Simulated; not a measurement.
How long does CCSD(T) take for K4?

K4 has 4 atoms, and is taken here with a charge of +1 and with spin multiplicity 4, which need not be its ground state. A run at the CCSD(T)/def2-TZVPP level (132 basis functions) took 45 s, on 4 threads of an Arm Neoverse V2, building on an earlier run.

Neighbour distances: K–K 4.92 Å. Single points, computed with an electronic-structure code. Settings: unrestricted; no search from other starts. Each run used 4 threads of an Arm Neoverse V2.

Method     Basis                       Energy (hartree)  Correlation energy (hartree)  Wall time  Notes
PBE        def2-TZVP (132 functions)   −2398.66011       –                             3.1 s      started from an earlier run
revPBE     def2-TZVP (132 functions)   −2399.12966       –                             4.0 s      started from an earlier run
B97M-V     def2-TZVP (132 functions)   −2398.92180       –                             21 s       started from an earlier run
r²SCAN     def2-TZVP (132 functions)   −2399.38515       –                             8.0 s      started from an earlier run
HF         STO-3G (52 functions)       −2372.28759       –                             0.25 s
CAM-B3LYP  def2-TZVP (132 functions)   −2399.61018       –                             5.5 s      started from an earlier run
PBE0       def2-TZVP (132 functions)   −2398.85301       –                             5.5 s      started from an earlier run
r²SCAN0    def2-TZVP (132 functions)   −2399.39231       –                             11 s       started from an earlier run
MP2        def2-TZVP (132 functions)   −2397.14514       −0.63443                      1.8 s      20 frozen orbitals; started from an earlier run
RPA@PBE    def2-TZVP (132 functions)   −2397.49884       −1.00461                      4.6 s      20 frozen orbitals; started from an earlier run
CCSD(T)    def2-TZVPP (132 functions)  −2397.20292       −0.69222                      45 s       20 frozen orbitals; started from an earlier run

No ratio to PBE/def2-TZVP is drawn for the higher levels, because of different settings or a start from an earlier run.

The CCSD(T)/def2-TZVPP run was launched with:
    dft run in.yaml --threads 4 --pin off --events-out ev --progress --plain --max-ram 3916MiB

Times are wall-clock times, each measured once on a host shared with other jobs, which makes it rough. The program was a development build of December 2026, and later builds may differ in speed. The results hold for the settings shown, and need not be converged.
